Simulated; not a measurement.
AlB2H5: results and run times by method

AlB2H5 has 8 atoms, and is taken here as neutral and with spin multiplicity 1. A run at the CCSD(T)/def2-TZVPP level (174 basis functions) needed 12 s, on 2 threads of an Arm Neoverse V2. Every run below took under a minute.

Neighbour distances: Al–B 1.98 to 2.21 Å, B–B 1.64 Å, Al–H 1.58 to 1.87 Å, B–H 1.18 to 1.36 Å. Single points, run with an electronic-structure code. Settings: def2-TZVPP (174 functions). Each run used 2 threads of an Arm Neoverse V2.

Method     Energy (hartree)  Correlation energy (hartree)  HOMO–LUMO gap (eV)  Wall time  Notes
PBE-D4     −294.86299        –                             –                   1.2 s
r²SCAN-D4  −295.02493        –                             –                   2.6 s
B3LYP-D4   −295.13188        –                             –                   1.8 s
PBE0-D4    −294.90164        –                             4.86                1.7 s
ωB97M-V    −295.02703        –                             –                   5.5 s
CCSD(T)    −294.50231        −0.37322                      –                   12 s       7 frozen orbitals

With matching settings and hardware, r²SCAN-D4 took about 2.1 times as long as PBE-D4, ωB97M-V about 4.4 times and CCSD(T) about 9.2 times.

The CCSD(T) run was launched with:
    dft run in.yaml --threads 2 --pin off --events-out ev --progress --plain --max-ram 4352MiB

Each time is the wall time of a single run on a shared host, where other jobs can slow it. The program was a development build of December 2026, and later builds may differ in speed. Unless noted, its times include a search for a lower state from other starts. Results belong to these settings; their convergence is not shown here.
